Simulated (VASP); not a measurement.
# TbGa2 at 2 levels of theory: results, times and hardware

The system is a crystal of composition TbGa2. A run at the r²SCAN level (3 atoms, 10×10×8 k mesh) took 48 min in VASP, with 1 MPI rank on an AMD EPYC (Zen 3).

Cell: 3 atoms, space group P6/mmm, edges of 4.062, 4.062 and 4.398 Å, angles of 90°, 90° and 120°, 20.94 Å³ per atom. Single points with forces and stress, run with VASP 6.6.1.

| Method | Basis | k mesh | Gap (eV) | Pressure (GPa) | Net moment (μB) | Wall time | Hardware | Notes |
| --- | --- | --- | --- | --- | --- | --- | --- | --- |
| PBE+U | PAW (Ga_d, Tb), 600 eV | 8×8×6 | none | 4.0 | 6.18 | 18 min | 1 MPI rank, Intel Xeon Platinum 8559C (Emerald Rapids) | U = 6 eV on Tb; spin-polarised; also populations |
| r²SCAN | PAW (Ga_d, Tb), 800 eV | 10×10×8 | none | 4.4 | – | 48 min | 1 MPI rank, AMD EPYC (Zen 3) | no spin polarisation |

No cost ratio is given, since the runs differ in hardware and settings. The time of r²SCAN includes a first step with PBE, which took 19 min.

Each step of the r²SCAN run was launched with `mpirun -np 1 vasp_std > vasp.out`.

Times are wall-clock times, each measured once on a host shared with other jobs, which makes it rough. Some runs may not have reached the lowest state. Results belong to these settings; their convergence is not shown here.
